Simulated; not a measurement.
# The cost of calculations on CH6BFMgSi

CH6BFMgSi has 11 atoms, and is taken here as neutral and with spin multiplicity 1. A run at the r²SCAN-D4/def2-SVP level (108 basis functions) took 2.5 s, on 2 threads of an Arm Neoverse V1. Every run below took under ten seconds.

Neighbour distances include: Mg–Si 2.56 Å, Mg–F 1.87 Å, Si–C 1.89 Å, Mg–B 2.50 Å. Single points, run with an electronic-structure code. Each one ran with 2 threads of an Arm Neoverse V1.

| Method | Basis | Energy (hartree) | Wall time | Notes |
| --- | --- | --- | --- | --- |
| r²SCAN-D4 | def2-SVP (108 functions) | −655.53872 | 2.5 s | no search from other starts |
| HF | STO-3G (39 functions) | −646.05539 | 0.18 s |  |

No cost ratio is given, since the runs differ in settings.

The r²SCAN-D4/def2-SVP run was launched with `dft run input.yaml --threads 2 --pin off --max-ram 4350MiB --events-out events.jsonl --progress --plain --runs-dir runs`.

Times are wall-clock times, each measured once on a shared host, where other jobs can slow it. The program was a development build of December 2026, and later builds may differ in speed. Unless noted, its times include a search for a lower state from other starts. The results hold for the settings shown, and need not be converged.
